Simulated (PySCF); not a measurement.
What B3LYP and PBE0 cost for C6H10Se

C6H10Se (SMILES CC1=CCCC[Se]1) has 17 atoms, and is taken here as neutral and with spin multiplicity 1. An NMR calculation at the PBE0/pcSseg-1 level (193 basis functions) took 52 s in PySCF, on 1 thread of an Arm Neoverse N1.

Neighbour distances: C–Se 1.92 to 1.97 Å, C–C 1.33 to 1.53 Å, C–H 1.08 to 1.10 Å. NMR calculations with field gradients, run with PySCF 2.14.0 (with in-house routines). Settings: density fitting. Hardware for each run: 1 thread of an Arm Neoverse N1.

Method  Basis                         Mean C shielding (ppm)  Mean H shielding (ppm)  HOMO–LUMO gap (eV)  Wall time  Notes
B3LYP   ANO-RCC-VDZP (161 functions)  123.4                   29.16                   5.61                87 s       continuum solvent, dichloromethane
PBE0    pcSseg-1 (193 functions)      122.9                   29.09                   6.17                52 s

No ratio is drawn from the two times, since the runs differ in settings.

Each time is the wall time of a single run on a host shared with other jobs, which makes it rough. The results hold for the settings shown, and need not be converged.
